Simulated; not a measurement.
GeH3Se: results and run times by method

GeH3Se has 5 atoms, and is taken here with a charge of −1 and with spin multiplicity 1. A run at the CCSD(T)/def2-TZVPPD level (162 basis functions) finished in 29 s, on 2 threads of an AMD EPYC 9R14 (Zen 4). Every run below took under a minute.

Neighbour distances: Ge–Se 2.52 Å, Se–H 1.47 Å, Ge–H 1.61 Å. Single points, run with an electronic-structure code. Settings: def2-TZVPPD (162 functions). Hardware for each run: 2 threads of an AMD EPYC 9R14 (Zen 4).

Method     Energy (hartree)  Correlation energy (hartree)  HOMO–LUMO gap (eV)  Wall time  Notes
PBE-D4     −4479.73997       –                             –                   1.4 s
r²SCAN-D4  −4480.39474       –                             –                   2.4 s
B3LYP-D4   −4480.51402       –                             –                   2.2 s
PBE0-D4    −4479.87027       –                             4.34                2.0 s
ωB97M-V    −4480.15391       –                             –                   6.0 s
CCSD(T)    −4477.58042       −0.58966                      –                   29 s       18 frozen orbitals

At the same numerical settings on the same kind of machine, r²SCAN-D4 took about 1.8 times as long as PBE-D4, ωB97M-V about 4.5 times and CCSD(T) about 21 times.

The CCSD(T) run was launched with:
    dft run in.yaml --threads 2 --pin off --events-out ev --progress --plain --max-ram 4352MiB

Each time is the wall time of a single run on a shared host, where other jobs can slow it. The times of the program are those of a development build of December 2026. Unless noted, its times include a search for a lower state from other starts. The results hold for the settings shown, and need not be converged.
